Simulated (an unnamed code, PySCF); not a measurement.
How long does B3LYP take for C5H6S?

C5H6S (SMILES Cc1cccs1) has 12 atoms, and is taken here as neutral and with spin multiplicity 3, which need not be its ground state. A run at the B3LYP-D4/def2-TZVP level (228 basis functions) needed 9.2 min in PySCF, on 4 threads of an Arm Neoverse N1.

Neighbour distances: C–S 1.72 to 1.73 Å, C–C 1.36 to 1.49 Å, C–H 1.08 to 1.09 Å. Single point, run with PySCF 2.14.0. Settings: def2-TZVP (228 functions); unrestricted; density fitting. B3LYP-D4 took 9.2 min on 4 threads of an Arm Neoverse N1. Result: energy −592.31253 hartree, dipole 1.18 D.

Another geometry was used too. Neighbour distances: C–S 1.72 to 1.74 Å, C–C 1.35 to 1.49 Å, C–H 1.07 to 1.09 Å. Single point, run with the unnamed code. Settings: def2-SVP (118 functions); unrestricted; no search from other starts; r²SCAN-D4. Result: energy −591.78263 hartree.

The B3LYP-D4/def2-TZVP run was launched with:
    python input.py

Times are wall-clock times, each measured once on a host shared with other jobs, which makes it rough. The results hold for the settings shown, and need not be converged.
